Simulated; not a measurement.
# How long does HSE06 take for LaTlTe2?

The system is a crystal of composition LaTlTe2. A run at the HSE06 level (4 atoms, 4×4×4 k mesh) finished in 69 s, on 2 threads of an Intel Xeon 6975P-C (Granite Rapids). Every run below took under five minutes.

Cell: 4 atoms, space group P4/mmm, edges of 4.711, 4.711 and 6.533 Å, angles of 90°, 36.24 Å³ per atom. Single points with forces and stress, run with an electronic-structure code. Settings: no spin polarisation. Hardware for each run: 2 threads of an Intel Xeon 6975P-C (Granite Rapids).

| Method | Basis | k mesh | Gap (eV) | Pressure (GPa) | Wall time | Notes |
| --- | --- | --- | --- | --- | --- | --- |
| PBE | PAW, 420 eV | 6×6×4 | none | 0.1 | 4.8 s | also bands on a path and fields on a grid |
| r²SCAN | PAW, 500 eV | 6×6×4 | none | 0.0 | 6.7 s | also bands on a path |
| HSE06 | PAW, 420 eV | 4×4×4 | none | −0.7 | 69 s |  |

No ratio to PBE is drawn for r²SCAN or HSE06, since the runs differ in settings.

Starting cell: 4 atoms, space group P4/mmm, edges of 4.707, 4.707 and 6.557 Å, angles of 90°, 36.32 Å³ per atom. Relaxation of cell and atoms, run with an electronic-structure code. Settings: plane waves to 500 eV with PAW; a 6×6×4 k mesh; no spin polarisation. r²SCAN took 20 s on 2 threads of an Intel Xeon 6975P-C (Granite Rapids). Result: relaxed volume 36.24 Å³/atom, no gap.

The HSE06 run was launched with `dft run input.yaml --threads 2 --pin off --max-ram 2211MiB --backend cpu --events-out ev --progress --plain --runs-dir out`.

Each time is the wall time of a single run on a shared host, where other jobs can slow it. The times of the program are those of a development build of December 2026. Results belong to these settings; their convergence is not shown here.
